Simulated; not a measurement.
# What HF and r²SCAN cost for C5H4BNO

C5H4BNO (SMILES N#CC1=C(O)C=CB1) has 12 atoms, and is taken here as neutral and with spin multiplicity 1. A run at the r²SCAN-D4/def2-SVP level (132 basis functions) took 12 s, on 2 threads of an Intel Xeon at 2.5 GHz (Skylake/Cascade Lake). Every run below took under a minute.

Neighbour distances include: C–O 1.33 Å, C–N 1.15 Å, C–C 1.33 to 1.48 Å, B–C 1.55 to 1.59 Å. Single points, computed with an electronic-structure code. Hardware for each run: 2 threads of an Intel Xeon at 2.5 GHz (Skylake/Cascade Lake).

| Method | Basis | Energy (hartree) | HOMO–LUMO gap (eV) | Wall time | Notes |
| --- | --- | --- | --- | --- | --- |
| r²SCAN-D4 | def2-SVP (132 functions) | −347.24721 | 1.87 | 12 s | no search from other starts |
| HF | STO-3G (44 functions) | −341.22908 | – | 2.0 s |  |

No ratio is drawn from the two times, since the runs differ in settings.

The r²SCAN-D4/def2-SVP run was launched with `dft run input.yaml --threads 2 --pin off --max-ram 5220MiB --events-out events.jsonl --progress --plain --runs-dir runs`.

Times are wall-clock times, each measured once on a host shared with other jobs, which makes it rough. The program was a development build of December 2026, and later builds may differ in speed. Unless noted, its times include a search for a lower state from other starts. The results hold for the settings shown, and need not be converged.
